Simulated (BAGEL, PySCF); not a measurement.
# C3H4Br: results and run times by method

C3H4Br has 8 atoms, and is taken here as neutral and with spin multiplicity 2. A run at the ωB97X-D3(BJ)/ma-def2-TZVP level (181 basis functions) finished in 17 s in PySCF, on 1 thread of an AMD EPYC 7R43 (Zen 3). Every run below took under a minute.

Neighbour distances: C–Br 1.96 Å, C–C 1.38 to 1.40 Å, C–H 1.09 to 1.10 Å. Single point, computed with PySCF 2.14.0 (with in-house routines). Settings: ma-def2-TZVP (181 functions); unrestricted; density fitting. ωB97X-D3(BJ) took 17 s on 1 thread of an AMD EPYC 7R43 (Zen 3). Result: energy −2690.81801 hartree, dipole 1.88 D.

Another geometry was used too. Neighbour distances: C–Br 1.87 Å, C–C 1.36 to 1.38 Å, C–H 1.07 to 1.08 Å. Single point, computed with BAGEL 1.2.2. Settings: 6-31G* (82 functions); unrestricted; density fitting with qzvpp-jkfit. HF took 4.8 s on 1 thread of an Arm Neoverse V1. Result: energy −2687.98697 hartree, dipole 1.72 D.

⟨S²⟩ of the unrestricted determinant reaches 0.96, against 0.75 for a pure spin state.

Each time is the wall time of a single run on a host shared with other jobs, which makes it rough. Results belong to these settings; their convergence is not shown here.
